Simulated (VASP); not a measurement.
# HoTe: results and run times by method

The system is a crystal of composition HoTe. A run at the r²SCAN level (2 atoms, 8×8×8 k mesh) needed 28 min in VASP, with 1 MPI rank on an AMD EPYC (Zen 5).

Cell: 2 atoms, space group F-43m, edges of 5.031 Å, angles of 60°, 45.02 Å³ per atom. Single points with populations, run with VASP 6.6.1. Settings: spin-polarised.

| Method | Basis | k mesh | Gap (eV) | Pressure (GPa) | Net moment (μB) | Wall time | Hardware | Notes |
| --- | --- | --- | --- | --- | --- | --- | --- | --- |
| PBE | PAW (Ho, Te), 600 eV | 6×6×6 | none | −0.7 | 3.67 | 3.1 min | 1 MPI rank, Intel Xeon | also fields on a grid |
| r²SCAN | PAW (Ho, Te), 800 eV | 8×8×8 | none | −2.2 | 4.08 | 28 min | 1 MPI rank, AMD EPYC (Zen 5) |  |

No cost ratio is given, since the runs differ in hardware and settings. The time of r²SCAN includes a first step with PBE, which took 7.1 min.

Each step of the r²SCAN run was launched with `mpirun -np 1 vasp_std > vasp.out`.

Times are wall-clock times, each measured once on a host shared with other jobs, which makes it rough. Some runs may not have reached the lowest state. Results belong to these settings; their convergence is not shown here.
